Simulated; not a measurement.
# C2H6O3Si: results and run times by method

C2H6O3Si (SMILES O=CC(O)[SiH2]O) has 12 atoms, and is taken here as neutral and with spin multiplicity 1. A run at the CCSD(T)/def2-TZVPP level (281 basis functions) finished in 95 s, on 4 threads of an AMD EPYC 9R45 (Zen 5). Every run below took under five minutes.

Neighbour distances include: Si–O 1.64 Å, Si–C 1.92 Å, C–O 1.21 to 1.41 Å, C–C 1.48 Å. Single points, run with an electronic-structure code. Each run used 4 threads of an AMD EPYC 9R45 (Zen 5).

| Method | Basis | Energy (hartree) | Correlation energy (hartree) | HOMO–LUMO gap (eV) | Dipole (D) | Wall time | Notes |
| --- | --- | --- | --- | --- | --- | --- | --- |
| PBE-D4 | def2-TZVPP (281 functions) | −594.67813 | – | 4.05 | 1.09 | 1.1 s | also forces |
| r²SCAN-D4 | def2-TZVPP (281 functions) | −594.97895 | – | 4.56 | 1.16 | 1.9 s | also forces |
| B3LYP-D4 | def2-TZVPP (281 functions) | −595.19815 | – | 6.10 | 1.22 | 2.2 s | also forces |
| PBE0-D4 | def2-TZVPP (281 functions) | −594.70825 | – | 6.58 | – | 1.5 s |  |
| ωB97X-V | def2-TZVPP (281 functions) | −595.01380 | – | 11.26 | – | 3.3 s |  |
| B2PLYP | def2-TZVPP (281 functions) | −594.82462 | – | – | – | 2.5 s | 10 frozen orbitals |
| MP2 | def2-QZVPP (535 functions) | −594.19393 | −1.24558 | – | – | 11 s | 10 frozen orbitals |
| CCSD(T) | def2-TZVPP (281 functions) | −594.15965 | −1.23471 | – | – | 95 s | 10 frozen orbitals |

At the same numerical settings on the same kind of machine, r²SCAN-D4/def2-TZVPP took about 1.7 times as long as PBE-D4/def2-TZVPP, and B3LYP-D4/def2-TZVPP about 2.0 times. No ratio to PBE-D4/def2-TZVPP is drawn for the other higher levels, since the runs differ in settings.

The CCSD(T)/def2-TZVPP run was launched with `dft run in.yaml --threads 4 --pin off --events-out ev --progress --plain --max-ram 10444MiB`.

Each time is the wall time of a single run on a shared host, where other jobs can slow it. The program was a development build of December 2026, and later builds may differ in speed. Unless noted, its times include a search for a lower state from other starts. Results belong to these settings; their convergence is not shown here.
